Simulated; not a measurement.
# Timings for Cd12H32S12: PBE, PBE0 and more

Cd12H32S12 has 56 atoms, and is taken here with a charge of −1 and with spin multiplicity 2. A run at the PBE0-D4/def2-TZVP level (1116 basis functions) needed 30 s, on one NVIDIA H100 GPU and 11 threads of an AMD EPYC 7R13 (Zen 3). Every run below took under a minute.

Neighbour distances include: Cd–Cd 3.32 to 3.52 Å, Cd–S 2.49 to 2.97 Å, Cd–H 1.69 to 1.97 Å, S–H 1.36 to 1.43 Å. No bond of normal length joins Cd12H26S12, H2, H2 and H2, which come within 2.53 Å. Single points, computed with an electronic-structure code. Settings: def2-TZVP (1116 functions); unrestricted; no search from other starts; density fitting; core potential. Each run used one NVIDIA H100 GPU and 11 threads of an AMD EPYC 7R13 (Zen 3).
- PBE-D4 (started from an earlier run): 23 s; energy −6809.28541 hartree
- PBE0-D4: 30 s; energy −6809.57795 hartree
- ωB97X-V (started from an earlier run): 51 s; energy −6810.21333 hartree

No ratio to PBE-D4 is drawn for PBE0-D4 or ωB97X-V, because of different settings or a start from an earlier run.

The PBE0-D4 run was launched with `dft run in.yaml --threads 11 --pin off --events-out ev --progress --plain --max-ram 174080MiB --backend cuda --devices 0, --max-vram 75GiB`.

Each time is the wall time of a single run on a shared host, where other jobs can slow it. The times of the program are those of a development build of December 2026. The results hold for the settings shown, and need not be converged.
